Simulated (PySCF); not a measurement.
# Timings for C12H12N2O2: PBE, B3LYP and more

C12H12N2O2 (SMILES CC(=O)C=C1CC(=O)Nc2ccccc2N1) has 28 atoms, and is taken here as neutral and with spin multiplicity 1. An NMR calculation at the B3LYP/pcSseg-1 level (332 basis functions) finished in 4.9 min in PySCF, on 1 thread of an Intel Xeon Platinum 8375C (Ice Lake).

Neighbour distances include: C–O 1.21 to 1.23 Å, C–N 1.35 to 1.40 Å, C–C 1.37 to 1.52 Å, N–H 1.01 to 1.03 Å. NMR calculations, run with PySCF 2.14.0 (with in-house routines). Settings: pcSseg-1 (332 functions); density fitting. Each run used 1 thread of an Intel Xeon Platinum 8375C (Ice Lake).

| Method | Mean C shielding (ppm) | Mean H shielding (ppm) | HOMO–LUMO gap (eV) | Wall time |
| --- | --- | --- | --- | --- |
| PBE | 61.3 | 26.05 | 3.00 | 3.5 min |
| B3LYP | 57.3 | 26.26 | 4.39 | 4.9 min |
| PBE0 | 63.0 | 26.07 | 4.76 | 2.2 min |

At the same numerical settings on the same kind of machine, PBE0 took about 0.62 times as long as PBE. A ratio under one can come from fewer iterations or a quieter host. No ratio to PBE is drawn for B3LYP, because of possibly different loads on the hosts. A busy host probably lengthened the run of B3LYP.

Each time is the wall time of a single run on a host shared with other jobs, which makes it rough. The results hold for the settings shown, and need not be converged.
